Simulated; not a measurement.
# C3H4FN3: results and run times by method

C3H4FN3 (SMILES Cc1nc(F)n[nH]1) has 11 atoms, and is taken here as neutral and with spin multiplicity 1. A run at the CCSD(T)/def2-SVP level (118 basis functions) took 20 s, on 2 threads of an Arm Neoverse V2.

Neighbour distances include: C–F 1.31 Å, N–N 1.36 Å, C–N 1.31 to 1.36 Å, C–C 1.49 Å. Single points, computed with an electronic-structure code. Each one ran with 2 threads of an Arm Neoverse V2.

| Method | Basis | Energy (hartree) | Correlation energy (hartree) | Wall time | Notes |
| --- | --- | --- | --- | --- | --- |
| MP2 | def2-TZVPP (273 functions) | −380.17571 | −1.32260 | 6.9 s | 7 frozen orbitals |
| CCSD(T) | def2-SVP (118 functions) | −379.53900 | −1.13053 | 20 s | 7 frozen orbitals |

No cost ratio is given, since the runs differ in settings.

Another geometry was used too. Neighbour distances include: C–F 1.31 Å, N–N 1.35 Å, C–N 1.31 to 1.35 Å, C–C 1.48 Å. Single point, run with an electronic-structure code. Settings: def2-SVP (118 functions); no search from other starts. r²SCAN-D4 took 2.2 s on 2 threads of an Arm Neoverse V2. Result: energy −380.33522 hartree, HOMO–LUMO gap 5.75 eV.

The CCSD(T)/def2-SVP run was launched with `dft run input.yaml --threads 2 --pin off --max-ram 5220MiB --events-out events.jsonl --progress --plain --runs-dir runs`.

Each time is the wall time of a single run on a shared host, where other jobs can slow it. The program was a development build of December 2026, and later builds may differ in speed. Unless noted, its times include a search for a lower state from other starts. Results belong to these settings; their convergence is not shown here.
